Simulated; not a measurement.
# What r²SCAN and HSE06 cost for Ga11AlN12

The system is an interface cell of composition Ga11AlN12. A run at the HSE06 level (24 atoms, 4×4×1 k mesh) finished in 84 s, on 7 threads of an Arm Neoverse V2.

Cell: 24 atoms, edges of 3.096, 3.096 and 27.612 Å, angles of 90°. Single points with forces, populations and analysis of states, computed with an electronic-structure code. Settings: a 4×4×1 k mesh; no spin polarisation. Each run used 7 threads of an Arm Neoverse V2.
- r²SCAN (plane waves to 500 eV with PAW): 8.7 s; gap 2.36 eV, largest force 0.091 eV/Å
- HSE06 (plane waves to 420 eV with PAW): 84 s; gap 3.23 eV, largest force 0.065 eV/Å

No ratio is drawn from the two times, since the runs differ in settings.

Times are wall-clock times, each measured once on a shared host, where other jobs can slow it. The program was a development build of December 2026, and later builds may differ in speed. Gaps lie between the cell's highest filled and lowest empty level on the k mesh. Results belong to these settings; their convergence is not shown here.
